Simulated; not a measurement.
# What PBE and CCSD(T) cost for C2H8BClSi

C2H8BClSi (SMILES CB(C)[SiH2]Cl) has 13 atoms, and is taken here as neutral and with spin multiplicity 1. A run at the CCSD(T)/def2-TZVPP level (289 basis functions) took 4.1 min, on 4 threads of an Arm Neoverse V1. Every run below took under five minutes.

Neighbour distances include: Si–Cl 2.07 Å, B–Si 2.02 Å, B–C 1.55 to 1.56 Å, Si–H 1.49 Å. Single points, computed with an electronic-structure code. Each run used 4 threads of an Arm Neoverse V1.

| Method | Basis | Energy (hartree) | Correlation energy (hartree) | HOMO–LUMO gap (eV) | Dipole (D) | Wall time | Notes |
| --- | --- | --- | --- | --- | --- | --- | --- |
| PBE-D4 | def2-TZVPP (289 functions) | −855.18324 | – | 3.89 | 2.40 | 3.3 s | also forces |
| r²SCAN-D4 | def2-TZVPP (289 functions) | −855.55429 | – | 4.45 | 2.44 | 6.5 s | also forces |
| B3LYP-D4 | def2-TZVPP (289 functions) | −855.74403 | – | 5.71 | 2.40 | 7.0 s | also forces |
| PBE0-D4 | def2-TZVPP (289 functions) | −855.27545 | – | 6.07 | – | 4.3 s |  |
| ωB97X-V | def2-TZVPP (289 functions) | −855.53826 | – | 10.59 | – | 11 s |  |
| B2PLYP | def2-TZVPP (289 functions) | −855.31776 | – | – | – | 7.5 s | 13 frozen orbitals |
| MP2 | def2-QZVPP (551 functions) | −854.47319 | −0.82265 | – | – | 32 s | 13 frozen orbitals |
| CCSD(T) | def2-TZVPP (289 functions) | −854.49108 | −0.86715 | – | – | 4.1 min | 13 frozen orbitals |

On like hardware and at like settings, r²SCAN-D4/def2-TZVPP took about 2.0 times as long as PBE-D4/def2-TZVPP, and B3LYP-D4/def2-TZVPP about 2.2 times. No ratio to PBE-D4/def2-TZVPP is drawn for the other higher levels, since the runs differ in settings.

The CCSD(T)/def2-TZVPP run was launched with `dft run in.yaml --threads 4 --pin off --events-out ev --progress --plain --max-ram 10444MiB`.

Times are wall-clock times, each measured once on a shared host, where other jobs can slow it. The times of the program are those of a development build of December 2026. Unless noted, its times include a search for a lower state from other starts. Results belong to these settings; their convergence is not shown here.
